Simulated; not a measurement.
# The cost of calculations on C4H8F2O

C4H8F2O (SMILES CC(F)OC(C)F) has 15 atoms, and is taken here as neutral and with spin multiplicity 1. A run at the CCSD(T)/def2-SVP level (138 basis functions) needed 15 s, on 4 threads of an Intel Xeon Platinum 8375C (Ice Lake). Every run below took under a minute.

Neighbour distances: C–F 1.39 Å, C–O 1.40 Å, C–C 1.51 Å, C–H 1.11 to 1.12 Å. Single points, computed with an electronic-structure code. Each one ran with 4 threads of an Intel Xeon Platinum 8375C (Ice Lake).
- MP2 (def2-TZVPP, 329 functions; 7 frozen orbitals): 5.1 s; energy −431.47497 hartree, correlation energy −1.41934 hartree
- CCSD(T) (def2-SVP, 138 functions; 7 frozen orbitals): 15 s; energy −430.74265 hartree, correlation energy −1.20007 hartree

No cost ratio is given, since the runs differ in settings.

Another geometry was used too. Neighbour distances: C–F 1.38 Å, C–O 1.39 Å, C–C 1.52 Å, C–H 1.09 to 1.11 Å. Single point, run with an electronic-structure code. Settings: def2-SVP (138 functions); no search from other starts. r²SCAN-D4 took 1.2 s on 4 threads of an Intel Xeon Platinum 8375C (Ice Lake). Result: energy −431.61148 hartree.

The CCSD(T)/def2-SVP run was launched with `dft run input.yaml --threads 4 --pin off --max-ram 7830MiB --events-out events.jsonl --progress --plain --runs-dir runs`.

Each time is the wall time of a single run on a host shared with other jobs, which makes it rough. The program was a development build of December 2026, and later builds may differ in speed. Unless noted, its times include a search for a lower state from other starts. The results hold for the settings shown, and need not be converged.
